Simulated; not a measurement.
What PBE and CCSD(T) cost for BH4OCl

BH4OCl has 7 atoms, and is taken here as neutral and with spin multiplicity 1. A run at the CCSD(T)/def2-TZVPP level (160 basis functions) needed 22 s, on 2 threads of an Arm Neoverse V1. Every run below took under a minute.

Neighbour distances: B–O 1.35 Å, Cl–H 1.29 Å, O–H 0.96 Å, B–H 1.19 to 1.20 Å. No bond of normal length joins BH3O and HCl, which come within 1.90 Å. Single points, computed with an electronic-structure code. Each run used 2 threads of an Arm Neoverse V1.

Method     Basis                       Energy (hartree)  Correlation energy (hartree)  HOMO–LUMO gap (eV)  Wall time  Notes
BLYP-D4    def2-TZVPP (160 functions)  −562.74795        –                             –                   1.4 s
PBE-D4     def2-TZVPP (160 functions)  −562.45633        –                             –                   1.2 s
B97M-V     def2-TZVPP (160 functions)  −562.63963        –                             –                   6.0 s
r²SCAN-D4  def2-TZVPP (160 functions)  −562.68471        –                             –                   2.7 s
HF         STO-3G (23 functions)       −555.13062        –                             –                   0.10 s
B3LYP-D4   def2-TZVPP (160 functions)  −562.80778        –                             –                   1.7 s
PBE0-D4    def2-TZVPP (160 functions)  −562.50277        –                             7.85                1.8 s
ωB97M-V    def2-TZVPP (160 functions)  −562.70373        –                             –                   5.5 s
PBE-QIDH   def2-TZVPP (160 functions)  −562.40620        –                             –                   2.8 s      7 frozen orbitals
MP2        def2-QZVPP (304 functions)  −562.09817        −0.60418                      –                   8.5 s      7 frozen orbitals
RPA@PBE    def2-TZVPP (160 functions)  −562.37080        −0.92741                      –                   2.8 s      7 frozen orbitals
CCSD(T)    def2-TZVPP (160 functions)  −562.08997        −0.61415                      –                   22 s       7 frozen orbitals

At the same numerical settings on the same kind of machine, PBE-QIDH/def2-TZVPP took about 2.3 times as long as PBE-D4/def2-TZVPP, RPA@PBE/def2-TZVPP about 2.2 times and CCSD(T)/def2-TZVPP about 17 times. No ratio to PBE-D4/def2-TZVPP is drawn for MP2/def2-QZVPP, since the runs differ in settings.

The CCSD(T)/def2-TZVPP run was launched with:
    dft run in.yaml --threads 2 --pin off --events-out ev --progress --plain --max-ram 4352MiB

Times are wall-clock times, each measured once on a host shared with other jobs, which makes it rough. The times of the program are those of a development build of December 2026. Unless noted, its times include a search for a lower state from other starts. Results belong to these settings; their convergence is not shown here.
